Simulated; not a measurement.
# Timings for Ag2I2: PBE, PBE0 and more

Ag2I2 has 4 atoms, and is taken here as neutral and with spin multiplicity 3, which need not be its ground state. A run at the PBE0-D4/def2-TZVP level (180 basis functions) finished in 26 s, on 4 threads of an Arm Neoverse N1.

Neighbour distances: Ag–I 2.77 Å, Ag–Ag 2.82 Å. Single points, computed with an electronic-structure code. Settings: def2-TZVP (180 functions); unrestricted; no search from other starts; core potential. Each one ran with 4 threads of an Arm Neoverse N1.

| Method | Energy (hartree) | Wall time | Notes |
| --- | --- | --- | --- |
| PBE-D4 | −889.46136 | 8.0 s | started from an earlier run |
| r²SCAN-D4 | −889.78261 | 41 s | started from an earlier run |
| PBE0-D4 | −889.45927 | 26 s |  |

No ratio to PBE-D4 is drawn for r²SCAN-D4 or PBE0-D4, because of different settings or a start from an earlier run.

The PBE0-D4 run was launched with `dft run in.yaml --threads 4 --pin off --events-out ev --progress --plain --max-ram 3916MiB`.

Each time is the wall time of a single run on a shared host, where other jobs can slow it. The times of the program are those of a development build of December 2026. The results hold for the settings shown, and need not be converged.
